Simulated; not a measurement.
# What r²SCAN and CCSD(T) cost for C3H5BN2O3

C3H5BN2O3 (SMILES COB(O)c1ncno1) has 14 atoms, and is taken here as neutral and with spin multiplicity 1. A run at the CCSD(T)/def2-SVP level (151 basis functions) took 62 s, on 4 threads of an Arm Neoverse V1. Every run below took under five minutes.

Neighbour distances include: N–O 1.38 Å, C–O 1.35 to 1.42 Å, C–N 1.31 to 1.37 Å, B–O 1.35 to 1.36 Å. Single points, run with an electronic-structure code. Each run used 4 threads of an Arm Neoverse V1.

| Method | Basis | Energy (hartree) | Correlation energy (hartree) | Wall time | Notes |
| --- | --- | --- | --- | --- | --- |
| MP2 | def2-TZVPP (349 functions) | −476.60437 | −1.67157 | 13 s | 9 frozen orbitals |
| CCSD(T) | def2-SVP (151 functions) | −475.80390 | −1.43274 | 62 s | 9 frozen orbitals |

No ratio is drawn from the two times, since the runs differ in settings.

Another geometry was used too. Neighbour distances include: N–O 1.35 Å, C–O 1.34 to 1.41 Å, C–N 1.30 to 1.35 Å, B–O 1.34 to 1.35 Å. Single point, run with an electronic-structure code. Settings: def2-SVP (151 functions); no search from other starts. r²SCAN-D4 took 2.2 s on 4 threads of an Arm Neoverse V1. Result: energy −476.79916 hartree.

The CCSD(T)/def2-SVP run was launched with `dft run input.yaml --threads 4 --pin off --max-ram 7830MiB --events-out events.jsonl --progress --plain --runs-dir runs`.

Each time is the wall time of a single run on a shared host, where other jobs can slow it. The times of the program are those of a development build of December 2026. Unless noted, its times include a search for a lower state from other starts. The results hold for the settings shown, and need not be converged.
